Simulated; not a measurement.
# CuPH4S at 12 levels of theory: results, times and hardware

CuPH4S has 7 atoms, and is taken here as neutral and with spin multiplicity 1. A run at the CCSD(T)/def2-TZVPP level (204 basis functions) took 31 s, on 4 threads of an Arm Neoverse V2, building on an earlier run. Every run below took under a minute.

Neighbour distances: Cu–S 2.14 Å, Cu–P 2.16 Å, S–H 1.36 Å, P–H 1.42 Å. Single points, computed with an electronic-structure code. Settings: no search from other starts. Hardware for each run: 4 threads of an Arm Neoverse V2.

| Method | Basis | Energy (hartree) | Correlation energy (hartree) | HOMO–LUMO gap (eV) | Wall time | Notes |
| --- | --- | --- | --- | --- | --- | --- |
| LDA | def2-TZVP (143 functions) | −2377.12816 | – | 3.02 | 0.55 s | started from an earlier run |
| PBE-D4 | def2-TZVP (143 functions) | −2381.97851 | – | 3.03 | 0.85 s | started from an earlier run |
| B97M-V | def2-TZVP (143 functions) | −2382.01748 | – | 3.31 | 4.6 s | started from an earlier run |
| r²SCAN-D4 | def2-TZVP (143 functions) | −2382.48537 | – | 3.42 | 2.0 s | started from an earlier run |
| HF | 6-31G (61 functions) | −2379.11719 | – | 10.14 | 0.25 s |  |
| PBE0-D4 | def2-TZVP (143 functions) | −2382.03356 | – | 4.89 | 1.3 s | started from an earlier run |
| r²SCANh-D4 | def2-TZVP (143 functions) | −2382.45714 | – | 4.11 | 2.2 s | started from an earlier run |
| ωB97M-V | def2-TZVP (143 functions) | −2382.39530 | – | 8.92 | 4.3 s | started from an earlier run |
| PBE-QIDH | def2-TZVP (143 functions) | −2381.56857 | – | – | 2.0 s | 19 frozen orbitals; started from an earlier run |
| MP2 | def2-TZVP (143 functions) | −2380.38030 | −0.79775 | – | 0.85 s | 19 frozen orbitals; started from an earlier run |
| RPA@PBE | def2-TZVP (143 functions) | −2380.66754 | −1.16448 | – | 1.7 s | 19 frozen orbitals; started from an earlier run |
| CCSD(T) | def2-TZVPP (204 functions) | −2380.48475 | −0.89913 | – | 31 s | 19 frozen orbitals; started from an earlier run |

No ratio to PBE-D4/def2-TZVP is drawn for the higher levels, because of different settings or a start from an earlier run.

The CCSD(T)/def2-TZVPP run was launched with `dft run in.yaml --threads 4 --pin off --events-out ev --progress --plain --max-ram 3916MiB`.

Each time is the wall time of a single run on a shared host, where other jobs can slow it. The times of the program are those of a development build of December 2026. The results hold for the settings shown, and need not be converged.
